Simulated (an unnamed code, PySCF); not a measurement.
# C6H6S2: results and run times by method

C6H6S2 (SMILES Sc1ccccc1S) has 14 atoms, and is taken here as neutral and with spin multiplicity 1. A run at the CCSD(T)/def2-SVP level (150 basis functions) finished in 83 s in the unnamed code, on 2 threads of an Arm Neoverse V1.

Neighbour distances: C–S 1.77 Å, C–C 1.39 to 1.42 Å, S–H 1.36 Å, C–H 1.09 Å. Single points, run with the unnamed code. Hardware for each run: 2 threads of an Arm Neoverse V1.
- MP2 (def2-TZVPP, 354 functions; 16 frozen orbitals): 31 s; energy −1027.16246 hartree, correlation energy −1.30432 hartree
- CCSD(T) (def2-SVP, 150 functions; 16 frozen orbitals): 83 s; energy −1026.48641 hartree, correlation energy −1.15395 hartree

No ratio is drawn from the two times, since the runs differ in settings.

Another geometry was used too. Neighbour distances: C–S 1.77 to 1.78 Å, C–C 1.38 to 1.40 Å, S–H 1.33 Å, C–H 1.08 Å. NMR calculation, run with PySCF 2.14.0 (with in-house routines). Settings: ANO-RCC-VDZP (150 functions); density fitting; HSE06. Result: mean C shielding 59.9 ppm, mean H shielding 25.59 ppm, HOMO–LUMO gap 5.11 eV.

Another geometry was used too. Neighbour distances: C–S 1.78 Å, C–C 1.38 to 1.40 Å, S–H 1.34 Å, C–H 1.08 Å. Single point, run with the unnamed code. Settings: def2-SVP (150 functions); no search from other starts. r²SCAN-D4 took 5.1 s on 2 threads of an Arm Neoverse V1. Result: energy −1028.02926 hartree, HOMO–LUMO gap 4.37 eV.

The CCSD(T)/def2-SVP run was launched with `dft run input.yaml --threads 2 --pin off --max-ram 5220MiB --events-out events.jsonl --progress --plain --runs-dir runs`.

Each time is the wall time of a single run on a shared host, where other jobs can slow it. The times of the unnamed code are those of a development build of December 2026. Unless noted, its times include a search for a lower state from other starts. The results hold for the settings shown, and need not be converged.
